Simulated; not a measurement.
What PBE and CCSD(T) cost for As3P2

As3P2 has 5 atoms, and is taken here with a charge of +1 and with spin multiplicity 5, which need not be its ground state. A run at the CCSD(T)/def2-SVP level (132 basis functions) finished in 73 s, on 4 threads of an Arm Neoverse V1, building on an earlier run. Every run below took under five minutes.

Neighbour distances: As–As 2.46 to 2.47 Å, As–P 2.34 to 2.52 Å, P–P 2.19 Å. Single points, computed with an electronic-structure code. Settings: unrestricted; no search from other starts; started from an earlier run. Each run used 4 threads of an Arm Neoverse V1.

Method     Basis                      Energy (hartree)  Correlation energy (hartree)  Wall time  Notes
PBE-D4     def2-TZVP (218 functions)  −7388.78426       –                             6.0 s
r²SCAN-D4  def2-TZVP (218 functions)  −7389.99681       –                             16 s
HF         def2-TZVP (218 functions)  −7383.84382       –                             16 s
HSE06-D4   def2-TZVP (218 functions)  −7389.00586       –                             16 s
PBE0-D4    def2-TZVP (218 functions)  −7389.01213       –                             15 s
MP2        def2-TZVP (218 functions)  −7384.83107       −0.98724                      17 s       37 frozen orbitals
CCSD(T)    def2-SVP (132 functions)   −7383.66595       −0.90516                      73 s       37 frozen orbitals

No ratio to PBE-D4/def2-TZVP is drawn for the higher levels, because of different settings or a start from an earlier run.

The CCSD(T)/def2-SVP run was launched with:
    dft run in.yaml --threads 4 --pin off --events-out ev --progress --plain --max-ram 8704MiB

Times are wall-clock times, each measured once on a host shared with other jobs, which makes it rough. The program was a development build of December 2026, and later builds may differ in speed. The results hold for the settings shown, and need not be converged.
